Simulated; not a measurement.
# What PBE and CCSD(T) cost for LiAlH

LiAlH has 3 atoms, and is taken here with a charge of +1 and with spin multiplicity 1. A run at the CCSD(T)/def2-QZVPP level (135 basis functions) needed 7.5 s, on 1 thread of an Arm Neoverse V1. Every run below took under a minute.

Neighbour distances: Li–Al 2.64 Å, Al–H 1.63 Å. Single points, run with an electronic-structure code. Settings: def2-QZVPP (135 functions). Each run used 1 thread of an Arm Neoverse V1.

| Method | Energy (hartree) | Correlation energy (hartree) | Wall time | Notes |
| --- | --- | --- | --- | --- |
| BLYP | −250.30637 | – | 4.3 s | unrestricted |
| PBE | −250.13563 | – | 3.8 s | unrestricted |
| B97M-V | −250.26893 | – | 10 s | unrestricted |
| r²SCAN | −250.26064 | – | 13 s | unrestricted |
| HF | −249.73169 | – | 7.5 s | unrestricted |
| B3LYP | −250.33181 | – | 4.6 s | unrestricted |
| PBE0 | −250.16313 | – | 4.2 s | unrestricted |
| ωB97M-V | −250.27399 | – | 12 s | unrestricted |
| B2PLYP | −250.17001 | – | 8.5 s | 6 frozen orbitals; unrestricted |
| CCSD(T) | −249.81648 | −0.08479 | 7.5 s | 6 frozen orbitals |

No ratio to PBE is drawn for the higher levels, because of different settings or searches for a lower state.

The CCSD(T) run was launched with `dft run in.yaml --threads 1 --pin off --events-out ev --progress --plain --max-ram 2393MiB`.

Times are wall-clock times, each measured once on a shared host, where other jobs can slow it. The times of the program are those of a development build of December 2026. Unless noted, its times include a search for a lower state from other starts. Results belong to these settings; their convergence is not shown here.
